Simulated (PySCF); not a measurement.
# C10H8Si at 2 levels of theory: results, times and hardware

C10H8Si (SMILES C#Cc1cccc2c1C=C[SiH2]2) has 19 atoms, and is taken here as neutral and with spin multiplicity 1. An NMR calculation at the PBE0/pcSseg-1 level (234 basis functions) took 50 s in PySCF, on 1 thread of an Arm Neoverse V2.

Neighbour distances: Si–C 1.87 to 1.88 Å, C–C 1.21 to 1.47 Å, Si–H 1.50 Å, C–H 1.07 to 1.10 Å. NMR calculations, computed with PySCF 2.14.0 (with in-house routines). Settings: density fitting. Each run used 1 thread of an Arm Neoverse V2.

| Method | Basis | Mean C shielding (ppm) | Mean H shielding (ppm) | HOMO–LUMO gap (eV) | Wall time | Notes |
| --- | --- | --- | --- | --- | --- | --- |
| PBE | pcSseg-2 (515 functions) | 46.6 | 24.82 | 3.25 | 3.7 min |  |
| PBE0 | pcSseg-1 (234 functions) | 53.7 | 24.71 | 5.03 | 50 s | continuum solvent, dimethylsulfoxide |

No ratio is drawn from the two times, since the runs differ in settings.

Each time is the wall time of a single run on a host shared with other jobs, which makes it rough. The results hold for the settings shown, and need not be converged.
